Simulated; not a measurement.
# C3H8SSi at 8 levels of theory: results, times and hardware

C3H8SSi (SMILES C=C([SiH3])SC) has 13 atoms, and is taken here as neutral and with spin multiplicity 1. A run at the CCSD(T)/def2-TZVPP level (289 basis functions) took 3.7 min, on 4 threads of an Arm Neoverse V2. Every run below took under five minutes.

Neighbour distances include: C–S 1.75 to 1.80 Å, Si–C 1.87 Å, C–C 1.34 Å, Si–H 1.48 to 1.49 Å. Single points, computed with an electronic-structure code. Each one ran with 4 threads of an Arm Neoverse V2.

| Method | Basis | Energy (hartree) | Correlation energy (hartree) | HOMO–LUMO gap (eV) | Dipole (D) | Wall time | Notes |
| --- | --- | --- | --- | --- | --- | --- | --- |
| PBE-D4 | def2-TZVPP (289 functions) | −806.37272 | – | 3.73 | 1.00 | 2.9 s | also forces |
| r²SCAN-D4 | def2-TZVPP (289 functions) | −806.72611 | – | 4.09 | 1.04 | 5.5 s | also forces |
| PBE0-D4 | def2-TZVPP (289 functions) | −806.45114 | – | 5.74 | – | 3.6 s |  |
| ωB97M-V | def2-TZVPP (289 functions) | −806.73852 | – | 9.90 | 0.94 | 13 s | also forces |
| ωB97X-V | def2-TZVPP (289 functions) | −806.71233 | – | 10.14 | – | 9.0 s |  |
| B2PLYP | def2-TZVPP (289 functions) | −806.48928 | – | – | – | 7.0 s | 13 frozen orbitals |
| MP2 | def2-QZVPP (551 functions) | −805.65036 | −0.86375 | – | – | 36 s | 13 frozen orbitals |
| CCSD(T) | def2-TZVPP (289 functions) | −805.66809 | −0.90729 | – | – | 3.7 min | 13 frozen orbitals |

At the same numerical settings on the same kind of machine, r²SCAN-D4/def2-TZVPP took about 1.9 times as long as PBE-D4/def2-TZVPP, and ωB97M-V/def2-TZVPP about 4.5 times. No ratio to PBE-D4/def2-TZVPP is drawn for the other higher levels, since the runs differ in settings.

The CCSD(T)/def2-TZVPP run was launched with `dft run in.yaml --threads 4 --pin off --events-out ev --progress --plain --max-ram 10444MiB`.

Times are wall-clock times, each measured once on a shared host, where other jobs can slow it. The times of the program are those of a development build of December 2026. Unless noted, its times include a search for a lower state from other starts. Results belong to these settings; their convergence is not shown here.
